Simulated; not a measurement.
# How long does PBE-QIDH take for C3H6O2S?

C3H6O2S has 12 atoms, and is taken here with a charge of −1 and with spin multiplicity 2. A run at the PBE-QIDH/def2-TZVPD level (291 basis functions) needed 4.9 min, on 4 threads of an Arm Neoverse N1. Every run below took under ten minutes.

Neighbour distances: C–S 1.63 Å, C–O 1.32 to 1.43 Å, C–H 1.09 Å. Single points, computed with an electronic-structure code. Settings: unrestricted. Each one ran with 4 threads of an Arm Neoverse N1.

| Method | Basis | Energy (hartree) | Wall time | Notes |
| --- | --- | --- | --- | --- |
| PBEsol-D4 | cc-pVTZ-DK (268 functions) | −665.73188 | 29 s | also forces |
| PBE-QIDH | def2-TZVPD (291 functions) | −666.06121 | 4.9 min | 10 frozen orbitals |

No ratio is drawn from the two times, since the runs differ in settings.

The PBE-QIDH/def2-TZVPD run was launched with `dft run in.yaml --threads 4 --pin off --events-out ev --progress --plain --max-ram 10444MiB`.

Times are wall-clock times, each measured once on a host shared with other jobs, which makes it rough. The times of the program are those of a development build of December 2026. Unless noted, its times include a search for a lower state from other starts. Results belong to these settings; their convergence is not shown here.
